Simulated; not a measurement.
# Timings for AlSiNH3OCl: HF and r²SCAN

AlSiNH3OCl has 8 atoms, and is taken here as neutral and with spin multiplicity 1. A run at the r²SCAN-D4/def2-SVP level (97 basis functions) needed 2.1 s, on 2 threads of an Arm Neoverse V2. Every run below took under ten seconds.

Neighbour distances include: Al–Cl 2.07 Å, Al–Si 2.50 Å, Al–O 1.66 Å, Si–N 1.58 Å. Single points, run with an electronic-structure code. Each run used 2 threads of an Arm Neoverse V2.

| Method | Basis | Energy (hartree) | HOMO–LUMO gap (eV) | Wall time | Notes |
| --- | --- | --- | --- | --- | --- |
| r²SCAN-D4 | def2-SVP (97 functions) | −1123.42030 | 3.62 | 2.1 s | no search from other starts |
| HF | STO-3G (40 functions) | −1108.54688 | – | 0.18 s |  |

No cost ratio is given, since the runs differ in settings.

The r²SCAN-D4/def2-SVP run was launched with `dft run input.yaml --threads 2 --pin off --max-ram 4350MiB --events-out events.jsonl --progress --plain --runs-dir runs`.

Times are wall-clock times, each measured once on a shared host, where other jobs can slow it. The times of the program are those of a development build of December 2026. Unless noted, its times include a search for a lower state from other starts. The results hold for the settings shown, and need not be converged.
